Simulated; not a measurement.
# C2H3AlSi at 2 levels of theory: results, times and hardware

C2H3AlSi (SMILES C1#[Si][AlH][CH2]1) has 7 atoms, and is taken here as neutral and with spin multiplicity 1. A geometry optimisation at the PBE0-D4/def2-TZVP level (154 basis functions) needed 50 s, on 2 threads of an Arm Neoverse V1.

Neighbour distances at the start include: Al–Si 2.37 Å, Si–C 1.79 Å, Al–C 2.39 Å, C–C 1.37 Å. Geometry optimisations, computed with an electronic-structure code.
- revPBE (def2-SVP, 79 functions; unrestricted): 19 s on 2 threads of an Intel Xeon Platinum 8488C (Sapphire Rapids); energy −609.49554 hartree, dipole 1.89 D
- PBE0-D4 (def2-TZVP, 154 functions): 50 s on 2 threads of an Arm Neoverse V1; energy −609.56343 hartree, dipole 2.00 D

No ratio is drawn from the two times, since the runs differ in hardware and settings.

The PBE0-D4/def2-TZVP run was launched with `dft run in.yaml --threads 2 --pin off --events-out ev --progress --plain --max-ram 4352MiB`.

Each time is the wall time of a single run on a host shared with other jobs, which makes it rough. The times of the program are those of a development build of December 2026. Unless noted, its times include a search for a lower state from other starts. Results belong to these settings; their convergence is not shown here.
